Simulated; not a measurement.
The cost of calculations on C4H9GeN

C4H9GeN (SMILES N#CCC[CH2][GeH3]) has 15 atoms, and is taken here as neutral and with spin multiplicity 1. A run at the CCSD(T)/def2-SVP level (147 basis functions) needed 68 s, on 2 threads of an Arm Neoverse V1. Every run below took under five minutes.

Neighbour distances include: Ge–C 1.97 Å, C–N 1.16 Å, C–C 1.46 to 1.53 Å, Ge–H 1.54 Å. Single points, computed with an electronic-structure code. Hardware for each run: 2 threads of an Arm Neoverse V1.

Method   Basis                       Energy (hartree)  Correlation energy (hartree)  Wall time  Notes
MP2      def2-TZVPP (329 functions)  −2287.71772       −1.12511                      17 s       14 frozen orbitals
CCSD(T)  def2-SVP (147 functions)    −2287.12330       −1.03035                      68 s       14 frozen orbitals

No ratio is drawn from the two times, since the runs differ in settings.

Another geometry was used too. Neighbour distances include: Ge–C 1.98 Å, C–N 1.14 Å, C–C 1.44 to 1.53 Å, Ge–H 1.49 to 1.50 Å. Single point, run with an electronic-structure code. Settings: def2-SVP (147 functions); no search from other starts. r²SCAN-D4 took 3.6 s on 2 threads of an Arm Neoverse V1. Result: energy −2289.01526 hartree, HOMO–LUMO gap 7.74 eV.

The CCSD(T)/def2-SVP run was launched with:
    dft run input.yaml --threads 2 --pin off --max-ram 5220MiB --events-out events.jsonl --progress --plain --runs-dir runs

Each time is the wall time of a single run on a host shared with other jobs, which makes it rough. The times of the program are those of a development build of December 2026. Unless noted, its times include a search for a lower state from other starts. Results belong to these settings; their convergence is not shown here.
